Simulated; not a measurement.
# Timings for LiSi11O24: r²SCAN and HSE06

The system is a supercell of composition LiSi11O24 with a charge of −1 per cell. A run at the HSE06 level (36 atoms, 1×1×1 shifted k mesh) took 38 s, on one NVIDIA H100 GPU and 4 threads of an AMD EPYC 7R13 (Zen 3). Every run below took under a minute.

Cell: 36 atoms, edges of 9.902, 9.902 and 5.443 Å, angles of 90°, 90° and 120°, 12.84 Å³ per atom. Single points with forces, populations and analysis of states, computed with an electronic-structure code. Settings: a 1×1×1 shifted k mesh; spin-polarised; symmetry off.
- r²SCAN (plane waves to 500 eV with PAW): 48 s on 4 threads of an AMD EPYC 7R13 (Zen 3); gap 0.09 eV, largest force 0.335 eV/Å, net moment 2.00 μB
- HSE06 (plane waves to 420 eV with PAW): 38 s on one NVIDIA H100 GPU and 4 threads of an AMD EPYC 7R13 (Zen 3); gap 0.41 eV, largest force 0.717 eV/Å, net moment 2.00 μB

No ratio is drawn from the two times, since the runs differ in hardware and settings. At one k point in this cell, the results of HSE06 may be off.

The HSE06 run was launched with `dft run in.yaml --threads 4 --pin off --max-ram 61750MiB --runs-dir r --events-out ev --progress --plain --backend cuda --devices 0, --max-vram 37GiB`.

Each time is the wall time of a single run on a host shared with other jobs, which makes it rough. Other jobs may have used the GPU too. The program was a development build of December 2026, and later builds may differ in speed. With spin, its times can include a search for a lower state. Gaps lie between the cell's highest filled and lowest empty level on the k mesh. The 1×1×1 mesh is coarse, and a denser one would cost more. Results belong to these settings; their convergence is not shown here.
